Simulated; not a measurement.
# Timings for C8H14O: PBE and PBE0

C8H14O (SMILES O=C1CCCCCCC1) has 23 atoms, and is taken here as neutral and with spin multiplicity 1. A geometry optimisation at the PBE0-D4/def2-TZVP level (363 basis functions) needed 97 s, on 8 threads of an Intel Xeon Platinum 8259CL (Cascade Lake). Every run below took under five minutes.

Neighbour distances at the start: C–O 1.22 Å, C–C 1.53 to 1.55 Å, C–H 1.11 Å. Geometry optimisation, computed with an electronic-structure code. Settings: def2-TZVP (363 functions). PBE0-D4 took 97 s on 8 threads of an Intel Xeon Platinum 8259CL (Cascade Lake). Result: energy −388.20694 hartree, dipole 2.98 D.

Neighbour distances at the start: C–O 1.21 Å, C–C 1.51 to 1.54 Å, C–H 1.09 to 1.10 Å. Geometry optimisation, computed with an electronic-structure code. Settings: def2-SVP (196 functions). PBE-D4 took 16 s on 8 threads of an Intel Xeon Platinum 8259CL (Cascade Lake). Result: energy −387.73761 hartree, dipole 2.64 D.

The PBE0-D4/def2-TZVP run was launched with `dft run input.yaml --threads 8 --pin off --max-ram 22528MiB --backend cpu --events-out ev --progress --plain --runs-dir out`.

Each time is the wall time of a single run on a host shared with other jobs, which makes it rough. The times of the program are those of a development build of December 2026. Unless noted, its times include a search for a lower state from other starts. The results hold for the settings shown, and need not be converged.
